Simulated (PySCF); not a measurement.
# C7H13P at 2 levels of theory: results, times and hardware

C7H13P (SMILES C1CC2CCCP2C1) has 21 atoms, and is taken here as neutral and with spin multiplicity 1. An NMR calculation at the PBE0/pcSseg-1 level (208 basis functions) finished in 43 s in PySCF, on 1 thread of an Arm Neoverse V1. Every run below took under a minute.

Neighbour distances: C–P 1.87 to 1.90 Å, C–C 1.52 to 1.54 Å, C–H 1.10 Å. NMR calculations, run with PySCF 2.14.0 (with in-house routines). Settings: pcSseg-1 (208 functions); density fitting. Hardware for each run: 1 thread of an Arm Neoverse V1.

| Method | Mean C shielding (ppm) | Mean H shielding (ppm) | HOMO–LUMO gap (eV) | Wall time | Notes |
| --- | --- | --- | --- | --- | --- |
| B97-2 | 149.8 | 29.85 | 7.22 | 39 s |  |
| PBE0 | 150.7 | 29.68 | 7.62 | 43 s | continuum solvent, tetrahydrofuran |

No cost ratio is given, since the runs differ in settings.

Each time is the wall time of a single run on a host shared with other jobs, which makes it rough. The results hold for the settings shown, and need not be converged.
